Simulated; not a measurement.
# What HF and r²SCAN cost for B2SiH2BrF

B2SiH2BrF (SMILES F[Si]1(Br)BB1) has 7 atoms, and is taken here as neutral and with spin multiplicity 1. A run at the r²SCAN-D4/def2-SVP level (102 basis functions) finished in 2.0 s, on 2 threads of an Intel Xeon Platinum 8259CL (Cascade Lake).

Neighbour distances include: Si–Br 2.26 Å, Si–F 1.63 Å, B–Si 1.95 to 1.99 Å, B–B 1.49 Å. Single points, computed with an electronic-structure code. Hardware for each run: 2 threads of an Intel Xeon Platinum 8259CL (Cascade Lake).
- r²SCAN-D4 (def2-SVP, 102 functions; no search from other starts): 2.0 s; energy −3013.76046 hartree, HOMO–LUMO gap 2.99 eV
- HF (STO-3G, 44 functions): 0.32 s; energy −2978.12394 hartree

No ratio is drawn from the two times, since the runs differ in settings.

The r²SCAN-D4/def2-SVP run was launched with `dft run input.yaml --threads 2 --pin off --max-ram 4350MiB --events-out events.jsonl --progress --plain --runs-dir runs`.

Each time is the wall time of a single run on a shared host, where other jobs can slow it. The times of the program are those of a development build of December 2026. Unless noted, its times include a search for a lower state from other starts. The results hold for the settings shown, and need not be converged.
